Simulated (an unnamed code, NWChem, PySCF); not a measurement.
# What PBE and CCSD(T) cost for C4H8O2

C4H8O2 has 14 atoms, and is taken here with a charge of +1 and with spin multiplicity 2. A run at the CCSD(T)/def2-TZVPP level (298 basis functions) took 21 s in the unnamed code, on one NVIDIA H100 GPU and 2 threads of an AMD EPYC 7R13 (Zen 3).

Neighbour distances: C–O 1.40 to 1.42 Å, C–C 1.50 to 1.53 Å, C–H 1.09 to 1.11 Å. Single points, run with the unnamed code. Settings: unrestricted. Hardware for each run: one NVIDIA H100 GPU and 2 threads of an AMD EPYC 7R13 (Zen 3).

| Method | Basis | Energy (hartree) | Correlation energy (hartree) | Wall time | Notes |
| --- | --- | --- | --- | --- | --- |
| PBE-D4 | def2-TZVPP (298 functions) | −307.09108 | – | 7.0 s |  |
| r²SCAN-D4 | def2-TZVPP (298 functions) | −307.28168 | – | 6.5 s |  |
| B3LYP-D4 | def2-TZVPP (298 functions) | −307.45779 | – | 5.5 s |  |
| PBE0-D4 | def2-TZVPP (298 functions) | −307.09811 | – | 5.5 s |  |
| ωB97M-V | def2-TZVPP (298 functions) | −307.30961 | – | 11 s |  |
| B2PLYP | def2-TZVPP (298 functions) | −307.18573 | – | 8.0 s | 6 frozen orbitals |
| MP2 | def2-QZVPP (582 functions) | −306.81471 | −1.16291 | 13 s | 6 frozen orbitals |
| CCSD(T) | def2-TZVPP (298 functions) | −306.82751 | −1.18958 | 21 s | 6 frozen orbitals |

No ratio to PBE-D4/def2-TZVPP is drawn for the higher levels, because of different settings or searches for a lower state.

Another geometry was used too. Neighbour distances: C–O 1.40 to 1.42 Å, C–C 1.52 to 1.54 Å, C–H 1.08 to 1.11 Å. Single points, computed with PySCF 2.14.0. Settings: 6-31G* (100 functions); unrestricted. Hardware for each run: 1 thread of an Arm Neoverse N1.

| Method | Energy (hartree) | Notes |
| --- | --- | --- |
| PBE | −306.96160 |  |
| r²SCAN | −307.15195 |  |
| PBE0 | −306.97308 |  |
| B2PLYP | −306.98069 | 6 frozen orbitals |

Neighbour distances: C–O 1.40 to 1.42 Å, C–C 1.50 to 1.53 Å, C–H 1.09 to 1.11 Å. Single points, computed with NWChem 7.3.0. Settings: 6-31G* (100 functions); unrestricted. Hardware for each run: 1 thread of an Intel Xeon Platinum 8259CL (Cascade Lake).

| Method | Energy (hartree) |
| --- | --- |
| PBE | −306.95690 |
| PBE0 | −306.96875 |

The CCSD(T)/def2-TZVPP run was launched with `dft run in.yaml --threads 2 --pin off --events-out ev --progress --plain --max-ram 32768MiB --backend cuda --devices 0, --max-vram 18GiB`.

Times are wall-clock times, each measured once on a host shared with other jobs, which makes it rough. Other jobs may have used the GPU too. The unnamed code was a development build of December 2026, and later builds may differ in speed. Unless noted, its times include a search for a lower state from other starts. The results hold for the settings shown, and need not be converged.
